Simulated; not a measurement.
The cost of calculations on WBr6

The system is a crystal of composition WBr6. A relaxation of cell and atoms at the r²SCAN+rVV10 level (7 atoms, 6×6×8 k mesh) finished in 60 s, on 4 threads of an Arm Neoverse V1. Every run below took under five minutes.

Starting cell: 7 atoms, space group P6/mmm, edges of 8.770, 8.770 and 3.150 Å, angles of 90°, 90° and 120°, 29.97 Å³ per atom. Relaxation of cell and atoms, computed with an electronic-structure code. Settings: plane waves to 500 eV with PAW; a 6×6×8 k mesh; no spin polarisation. r²SCAN+rVV10 took 60 s on 4 threads of an Arm Neoverse V1. Result: relaxed volume 30.63 Å³/atom, no gap.

Starting cell: 7 atoms, space group P6/mmm, edges of 5.951, 5.951 and 8.473 Å, angles of 90°, 90° and 120°, 37.12 Å³ per atom. Relaxation of cell and atoms, run with an electronic-structure code. Further output: populations. Settings: plane waves to 420 eV with PAW; a 3×3×2 k mesh; spin-polarised. PBE took 14 s on 1 thread of an Intel Xeon 6975P-C (Granite Rapids). Result: relaxed volume 36.58 Å³/atom, no gap, net moment 4.24 μB.

The r²SCAN+rVV10 run was launched with:
    dft run input.yaml --threads 4 --pin off --max-ram 4608MiB --backend cpu --events-out ev --progress --plain --runs-dir out

Times are wall-clock times, each measured once on a host shared with other jobs, which makes it rough. The times of the program are those of a development build of December 2026. Results belong to these settings; their convergence is not shown here.
